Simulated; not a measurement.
# How long does PBE0 take for As3P3?

As3P3 has 6 atoms, and is taken here with a charge of −1 and with spin multiplicity 2. A run at the PBE0-D4/def2-TZVPD level (291 basis functions) finished in 21 s, on 4 threads of an AMD EPYC 7B13 (Zen 3).

Neighbour distances: As–As 2.45 Å, As–P 2.15 to 2.38 Å, P–P 2.25 Å. Single points, computed with an electronic-structure code. Settings: def2-TZVPD (291 functions); unrestricted; no search from other starts. Hardware for each run: 4 threads of an AMD EPYC 7B13 (Zen 3).

| Method | Energy (hartree) | Wall time | Notes |
| --- | --- | --- | --- |
| PBE-D4 | −7730.46216 | 9.0 s | started from an earlier run |
| r²SCAN-D4 | −7731.80261 | 21 s | started from an earlier run |
| PBE0-D4 | −7730.71670 | 21 s |  |

No ratio to PBE-D4 is drawn for r²SCAN-D4 or PBE0-D4, because of different settings or a start from an earlier run. The highest filled level lies above zero in at least one run, where the extra charge is then held only by the finite basis.

The PBE0-D4 run was launched with `dft run in.yaml --threads 4 --pin off --events-out ev --progress --plain --max-ram 4787MiB`.

Each time is the wall time of a single run on a host shared with other jobs, which makes it rough. The program was a development build of December 2026, and later builds may differ in speed. The results hold for the settings shown, and need not be converged.
